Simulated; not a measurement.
# The cost of calculations on NaCNS

The system is a crystal of composition NaCNS. A run at the HSE06 level (16 atoms, 2×4×4 k mesh) finished in 2.9 min, on one NVIDIA H100 GPU and 2 threads of an AMD EPYC 7R13 (Zen 3). Every run below took under five minutes.

Cell: 16 atoms, space group Pnma, edges of 13.344, 4.019 and 5.611 Å, angles of 90°, 18.81 Å³ per atom. Single points with forces, stress and bands on a path, computed with an electronic-structure code. Settings: no spin polarisation. Each one ran with one NVIDIA H100 GPU and 2 threads of an AMD EPYC 7R13 (Zen 3).
- PBE (plane waves to 420 eV with PAW; 2×6×4 mesh; also fields on a grid): 48 s; gap 4.15 eV, pressure 2.0 GPa, largest force 0.799 eV/Å
- r²SCAN (plane waves to 500 eV with PAW; 2×6×4 mesh; also fields on a grid): 21 s; gap 4.59 eV, pressure 0.0 GPa, largest force 0.003 eV/Å
- HSE06 (plane waves to 420 eV with PAW; 2×4×4 mesh): 2.9 min; gap 5.35 eV, pressure 0.1 GPa, largest force 0.757 eV/Å
- PBE0 (plane waves to 420 eV with PAW; 2×4×4 mesh): 3.1 min; gap 6.10 eV, pressure 0.0 GPa, largest force 0.804 eV/Å

No ratio to PBE is drawn for r²SCAN, HSE06 or PBE0, since the runs differ in settings.

Starting cell: 16 atoms, space group Pnma, edges of 13.621, 4.123 and 5.705 Å, angles of 90°, 20.03 Å³ per atom. Relaxation of cell and atoms, run with an electronic-structure code. Further output: fields on a grid. Settings: plane waves to 500 eV with PAW; a 2×6×4 k mesh; no spin polarisation. r²SCAN took 74 s on one NVIDIA H100 GPU and 2 threads of an AMD EPYC 7R13 (Zen 3). Result: relaxed volume 18.81 Å³/atom, gap 4.59 eV.

Times are wall-clock times, each measured once on a host shared with other jobs, which makes it rough. Other jobs may have used the GPU too. The program was a development build of December 2026, and later builds may differ in speed. Gaps are read on the k mesh, which can miss the band edges. Results belong to these settings; their convergence is not shown here.
